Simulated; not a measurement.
# Si2H3O at 2 levels of theory: results, times and hardware

Si2H3O (SMILES O.[Si][SiH]) has 6 atoms, and is taken here as neutral and with spin multiplicity 2. A run at the r²SCAN-D4/def2-SVP level (65 basis functions) took 14 s, on 1 thread of an Intel Xeon at 2.5 GHz (Skylake/Cascade Lake). Every run below took under a minute.

Neighbour distances: Si–Si 2.21 Å, Si–H 1.53 Å, O–H 0.96 Å. No bond of normal length joins H2O and Si2H, which come within 2.59 Å. Single points, computed with an electronic-structure code. Settings: unrestricted. Each run used 1 thread of an Intel Xeon at 2.5 GHz (Skylake/Cascade Lake).

| Method | Basis | Energy (hartree) | Wall time | Notes |
| --- | --- | --- | --- | --- |
| r²SCAN-D4 | def2-SVP (65 functions) | −655.55271 | 14 s | no search from other starts |
| HF | STO-3G (26 functions) | −646.58329 | 4.2 s |  |

No cost ratio is given, since the runs differ in settings. ⟨S²⟩ of the unrestricted determinant reaches 1.00, against 0.75 for a pure spin state. A busy host probably lengthened the run of HF/STO-3G.

The r²SCAN-D4/def2-SVP run was launched with `dft run input.yaml --threads 1 --pin off --max-ram 2610MiB --events-out events.jsonl --progress --plain --runs-dir runs`.

Each time is the wall time of a single run on a host shared with other jobs, which makes it rough. The times of the program are those of a development build of December 2026. Unless noted, its times include a search for a lower state from other starts. Results belong to these settings; their convergence is not shown here.
